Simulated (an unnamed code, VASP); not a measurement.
# CdS at 9 levels of theory: results, times and hardware

The system is a crystal of composition CdS. A run at the G₀W₀@PBE level (4 atoms, 6×6×2 k mesh) took 33 s in the unnamed code, on one NVIDIA H100 GPU and 2 threads of an AMD EPYC 7R13 (Zen 3).

Cell: 4 atoms, space group P6_3/mmc, edges of 3.841, 3.841 and 6.445 Å, angles of 90°, 90° and 120°, 20.59 Å³ per atom. Single points, computed with the unnamed code. Settings: no spin polarisation.

| Method | Basis | k mesh | Gap (eV) | Pressure (GPa) | Wall time | Hardware | Notes |
| --- | --- | --- | --- | --- | --- | --- | --- |
| PBE | PAW, 420 eV | 6×6×4 | 0.64 | 1.8 | 1.2 s | 4 threads, Arm Neoverse V1 | also forces, stress and fields on a grid |
| r²SCAN | PAW, 500 eV | 6×6×4 | 1.26 | 0.0 | 4.1 s | 2 threads, Arm Neoverse V1 | also forces and stress |
| HSE06 | PAW, 420 eV | 6×6×2 | 1.65 | 0.0 | 38 s | 4 threads, Arm Neoverse V1 | also forces, stress and bands on a path |
| PBE0 | PAW, 420 eV | 6×6×4 | 2.28 | −0.2 | 2.1 min | 2 threads, Arm Neoverse V1 | also forces, stress, bands on a path and fields on a grid |
| G₀W₀@HSE06 | PAW, 420 eV | 6×6×2 | 1.80 | – | 39 s | 1 × NVIDIA H100 + 2 threads, AMD EPYC 7R13 (Zen 3) | 451 empty bands; screening to 180 eV; contour deformation |
| G₀W₀@PBE | PAW, 420 eV | 6×6×2 | 1.29 | – | 33 s | 1 × NVIDIA H100 + 2 threads, AMD EPYC 7R13 (Zen 3) | 876 empty bands; screening to 260 eV; contour deformation |
| G₀W₀@PBE0 | PAW, 420 eV | 6×6×2 | 1.98 | – | 38 s | 1 × NVIDIA H100 + 2 threads, AMD EPYC 7R13 (Zen 3) | 451 empty bands; screening to 180 eV; contour deformation |

No ratio to PBE is drawn for the higher levels, since the runs differ in hardware or settings. From PBE to PBE0 the gap goes from 0.64 to 2.28 eV. The 1.80 eV of G₀W₀@HSE06 is a quasiparticle gap; its starting point has 1.65 eV.

The cell is the same as above. Single points, computed with VASP 6.6.1. Settings: no spin polarisation.

| Method | Basis | k mesh | Gap (eV) | Pressure (GPa) | Hardware | Notes |
| --- | --- | --- | --- | --- | --- | --- |
| LDA | PAW (Cd, S), 520 eV | 12×12×4 | 0.40 | −4.3 | 1 MPI rank, Intel Xeon Platinum 8259CL (Cascade Lake) | also forces and stress |
| r²SCAN | PAW (Cd, S), 520 eV | 12×12×4 | 1.24 | 0.5 | 1 MPI rank, Intel Xeon Platinum 8259CL (Cascade Lake) | also forces and stress |
| HSE06 | PAW (Cd, S), 520 eV | 6×6×2 | 1.64 | 0.3 | 1 × NVIDIA H100 + 1 MPI rank, Intel Xeon Platinum 8481C (Sapphire Rapids) | also forces and stress |
| G₀W₀@r²SCAN | PAW (Cd_GW, S_GW), 500 eV | 6×6×2 | 1.61 | – | 1 MPI rank, Intel Xeon Platinum 8259CL (Cascade Lake) | 469 bands; screening to 180 eV; PRECFOCK = Fast |

From LDA to r²SCAN the gap goes from 0.40 to 1.24 eV. The 1.61 eV of G₀W₀@r²SCAN is a quasiparticle gap; its starting point has 1.25 eV. r²SCAN and HSE06 include a first step with PBE.

Starting cell: 4 atoms, space group P6_3/mmc, edges of 4.137, 4.137 and 6.716 Å, angles of 90°, 90° and 120°, 24.89 Å³ per atom. Relaxations of cell and atoms, computed with the unnamed code. Settings: a 9×9×4 k mesh; no spin polarisation. Each one ran with 4 threads of an AMD EPYC 9R45 (Zen 5).

| Method | Basis | Relaxed volume (Å³/atom) | Gap (eV) | Wall time |
| --- | --- | --- | --- | --- |
| PBE | PAW (an earlier set), 420 eV | 24.82 | 1.03 | 3.9 s |
| r²SCAN | PAW, 500 eV | 24.18 | 1.48 | 18 s |

No ratio is drawn from the two times, since the runs differ in settings.

The r²SCAN (unnamed code, relaxation) run was launched with `dft run input.yaml --threads 4 --pin off --max-ram 8192MiB --backend cpu --events-out ev --progress --plain --runs-dir out`.

Each time is the wall time of a single run on a shared host, where other jobs can slow it. Other jobs may have used the GPU too. The times of the unnamed code are those of a development build of December 2026. Gaps are read on the k mesh, which can miss the band edges. Results belong to these settings; their convergence is not shown here.
